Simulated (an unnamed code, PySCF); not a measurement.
# How long does CCSD(T) take for C3H5BF2Se?

C3H5BF2Se (SMILES C=C[Se]CB(F)F) has 12 atoms, and is taken here as neutral and with spin multiplicity 1. A run at the CCSD(T)/def2-SVP level (141 basis functions) took 19 s in the unnamed code, on 4 threads of an Intel Xeon Platinum 8375C (Ice Lake).

Neighbour distances include: C–Se 1.91 to 2.00 Å, B–F 1.33 to 1.34 Å, C–C 1.34 Å, B–C 1.56 Å. Single points, computed with the unnamed code. Hardware for each run: 4 threads of an Intel Xeon Platinum 8375C (Ice Lake).

| Method | Basis | Energy (hartree) | Correlation energy (hartree) | Wall time | Notes |
| --- | --- | --- | --- | --- | --- |
| MP2 | def2-TZVPP (304 functions) | −2741.52503 | −1.35740 | 6.0 s | 15 frozen orbitals |
| CCSD(T) | def2-SVP (141 functions) | −2740.62300 | −1.16184 | 19 s | 15 frozen orbitals |

No ratio is drawn from the two times, since the runs differ in settings.

Another geometry was used too. Neighbour distances include: C–Se 1.90 to 2.00 Å, B–F 1.32 Å, C–C 1.32 Å, B–C 1.56 Å. TDDFT calculation with polarisability, computed with PySCF 2.14.0 (with in-house routines). Settings: def2-SVPD (207 functions); density fitting; PBE0 (6 singlets and 2 triplets). Result: lowest singlet excitation 4.04 eV, HOMO–LUMO gap 5.41 eV.

Another geometry was used too. Neighbour distances include: C–Se 1.91 to 2.00 Å, B–F 1.32 Å, C–C 1.32 Å, B–C 1.57 Å. Single point, computed with the unnamed code. Settings: def2-SVP (141 functions); no search from other starts. r²SCAN-D4 took 1.1 s on 4 threads of an Intel Xeon Platinum 8375C (Ice Lake). Result: energy −2742.78528 hartree.

The CCSD(T)/def2-SVP run was launched with `dft run input.yaml --threads 4 --pin off --max-ram 7830MiB --events-out events.jsonl --progress --plain --runs-dir runs`.

Times are wall-clock times, each measured once on a host shared with other jobs, which makes it rough. The unnamed code was a development build of December 2026, and later builds may differ in speed. Unless noted, its times include a search for a lower state from other starts. The results hold for the settings shown, and need not be converged.
